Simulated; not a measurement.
# How long does CCSD(T) take for C2H11AlO2Si?

C2H11AlO2Si (SMILES C[SiH2][OH+][AlH-]([CH3])[OH]) has 17 atoms, and is taken here as neutral and with spin multiplicity 1. A run at the CCSD(T)/def2-SVP level (147 basis functions) finished in 56 s, on 2 threads of an Arm Neoverse V2. Every run below took under a minute.

Neighbour distances include: Si–O 1.71 Å, Al–O 1.77 to 1.98 Å, Si–C 1.86 Å, Al–C 1.96 Å. Single points, computed with an electronic-structure code. Hardware for each run: 2 threads of an Arm Neoverse V2.

| Method | Basis | Energy (hartree) | Correlation energy (hartree) | Wall time | Notes |
| --- | --- | --- | --- | --- | --- |
| MP2 | def2-TZVPP (362 functions) | −764.04352 | −1.07025 | 20 s | 14 frozen orbitals |
| CCSD(T) | def2-SVP (147 functions) | −763.44498 | −0.94135 | 56 s | 14 frozen orbitals |

No ratio is drawn from the two times, since the runs differ in settings.

Another geometry was used too. Neighbour distances include: Si–O 1.66 Å, Al–O 1.66 to 1.97 Å, Si–C 1.90 Å, Al–C 2.00 Å. Single point, computed with an electronic-structure code. Settings: def2-SVP (147 functions); no search from other starts. r²SCAN-D4 took 4.5 s on 2 threads of an Arm Neoverse V2. Result: energy −764.78372 hartree, HOMO–LUMO gap 5.17 eV.

The CCSD(T)/def2-SVP run was launched with `dft run input.yaml --threads 2 --pin off --max-ram 6090MiB --events-out events.jsonl --progress --plain --runs-dir runs`.

Times are wall-clock times, each measured once on a host shared with other jobs, which makes it rough. The program was a development build of December 2026, and later builds may differ in speed. Unless noted, its times include a search for a lower state from other starts. Results belong to these settings; their convergence is not shown here.
